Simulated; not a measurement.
# The cost of calculations on C2H9BO

C2H9BO has 13 atoms, and is taken here as neutral and with spin multiplicity 3, which need not be its ground state. A run at the PBE0-D4/def2-TZVP level (178 basis functions) needed 4.5 s, on 4 threads of an Arm Neoverse V2. Every run below took under ten seconds.

Neighbour distances: C–O 1.44 Å, B–O 1.65 Å, C–H 1.10 to 1.11 Å, B–H 1.23 Å. Single points, run with an electronic-structure code. Settings: def2-TZVP (178 functions); unrestricted; no search from other starts. Each run used 4 threads of an Arm Neoverse V2.

| Method | Energy (hartree) | Wall time | Notes |
| --- | --- | --- | --- |
| PBE-D4 | −181.24393 | 2.7 s | started from an earlier run |
| r²SCAN-D4 | −181.36275 | 5.5 s | started from an earlier run |
| PBE0-D4 | −181.24656 | 4.5 s |  |

No ratio to PBE-D4 is drawn for r²SCAN-D4 or PBE0-D4, because of different settings or a start from an earlier run.

The PBE0-D4 run was launched with `dft run in.yaml --threads 4 --pin off --events-out ev --progress --plain --max-ram 3916MiB`.

Times are wall-clock times, each measured once on a shared host, where other jobs can slow it. The program was a development build of December 2026, and later builds may differ in speed. Results belong to these settings; their convergence is not shown here.
